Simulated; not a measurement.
# What PBEsol and r²SCAN cost for HfIr3

The system is a crystal of composition HfIr3. A relaxation of cell and atoms at the r²SCAN level (8 atoms, 8×8×8 k mesh) needed 7.2 min, on 1 thread of an Intel Xeon 6975P-C (Granite Rapids). Every run below took under ten minutes.

Starting cell: 8 atoms, space group Cmmm, edges of 5.661 Å, angles of 60°, 16.04 Å³ per atom. Relaxation of cell and atoms, run with an electronic-structure code. Settings: plane waves to 500 eV with PAW; an 8×8×8 k mesh; no spin polarisation. r²SCAN took 7.2 min on 1 thread of an Intel Xeon 6975P-C (Granite Rapids). Result: relaxed volume 15.43 Å³/atom, no gap.

Starting cell: 8 atoms, space group Cmmm, edges of 5.625 Å, angles of 60°, 15.73 Å³ per atom. Relaxation of cell and atoms, run with an electronic-structure code. Further output: fields on a grid. Settings: plane waves to 420 eV with PAW; an 8×8×8 k mesh; no spin polarisation. PBEsol took 4.1 min on 1 thread of an Intel Xeon 6975P-C (Granite Rapids). Result: relaxed volume 15.21 Å³/atom, no gap.

The r²SCAN run was launched with `dft run input.yaml --threads 1 --pin off --max-ram 2560MiB --backend cpu --events-out ev --progress --plain --runs-dir out`.

Each time is the wall time of a single run on a host shared with other jobs, which makes it rough. The times of the program are those of a development build of December 2026. The results hold for the settings shown, and need not be converged.
